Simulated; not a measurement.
# The cost of calculations on CH4AlBMg

CH4AlBMg has 8 atoms, and is taken here as neutral and with spin multiplicity 1. A run at the CCSD(T)/def2-TZVPP level (192 basis functions) needed 1.9 min, on 2 threads of an Arm Neoverse N1. Every run below took under five minutes.

Neighbour distances include: Al–C 1.81 Å, Al–B 2.03 Å, Mg–B 2.27 Å, Mg–H 1.71 Å. Single points, run with an electronic-structure code. Settings: def2-TZVPP (192 functions). Each one ran with 2 threads of an Arm Neoverse N1.
- PBE-D4: 4.3 s; energy −507.39988 hartree
- r²SCAN-D4: 9.0 s; energy −507.65383 hartree
- B3LYP-D4: 4.9 s; energy −507.81584 hartree
- PBE0-D4: 5.5 s; energy −507.44334 hartree, HOMO–LUMO gap 2.34 eV
- ωB97M-V: 17 s; energy −507.67399 hartree
- CCSD(T) (8 frozen orbitals): 1.9 min; energy −506.89272 hartree, correlation energy −0.61641 hartree

On like hardware and at like settings, r²SCAN-D4 took about 2.1 times as long as PBE-D4, ωB97M-V about 3.9 times and CCSD(T) about 27 times.

The CCSD(T) run was launched with `dft run in.yaml --threads 2 --pin off --events-out ev --progress --plain --max-ram 4352MiB`.

Each time is the wall time of a single run on a host shared with other jobs, which makes it rough. The program was a development build of December 2026, and later builds may differ in speed. Unless noted, its times include a search for a lower state from other starts. Results belong to these settings; their convergence is not shown here.
